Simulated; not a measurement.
Timings for Ge19Si45: PBE and r²SCAN

The system is a periodic cell of composition Ge19Si45. A relaxation of the atoms and part of the cell at the r²SCAN level (64 atoms, 2×2×2 k mesh) needed 4.2 min, on 6 threads of an Intel Xeon 6975P-C (Granite Rapids).

Starting cell: 64 atoms, space group P1, edges of 10.889, 10.889 and 11.127 Å, angles of 90°, 20.61 Å³ per atom. Relaxation of the atoms and part of the cell, run with an electronic-structure code. Further output: fields on a grid. Settings: plane waves to 500 eV with PAW; a 2×2×2 k mesh; no spin polarisation. r²SCAN took 4.2 min on 6 threads of an Intel Xeon 6975P-C (Granite Rapids). Result: relaxed volume 20.56 Å³/atom, gap 0.58 eV.

Starting cell: 64 atoms, space group P1, edges of 11.113 Å, angles of 90°, 21.44 Å³ per atom. Relaxation of cell and atoms, run with an electronic-structure code. Further output: fields on a grid. Settings: plane waves to 420 eV with PAW; a 2×2×2 k mesh; no spin polarisation. PBE took 2.7 min on 6 threads of an Intel Xeon 6975P-C (Granite Rapids). Result: relaxed volume 21.32 Å³/atom, gap 0.55 eV.

The r²SCAN run was launched with:
    dft run input.yaml --threads 6 --pin off --max-ram 12288MiB --backend cpu --events-out ev --progress --plain --runs-dir out

Times are wall-clock times, each measured once on a shared host, where other jobs can slow it. The program was a development build of December 2026, and later builds may differ in speed. Gaps are read on the k mesh, which can miss the band edges. The results hold for the settings shown, and need not be converged.
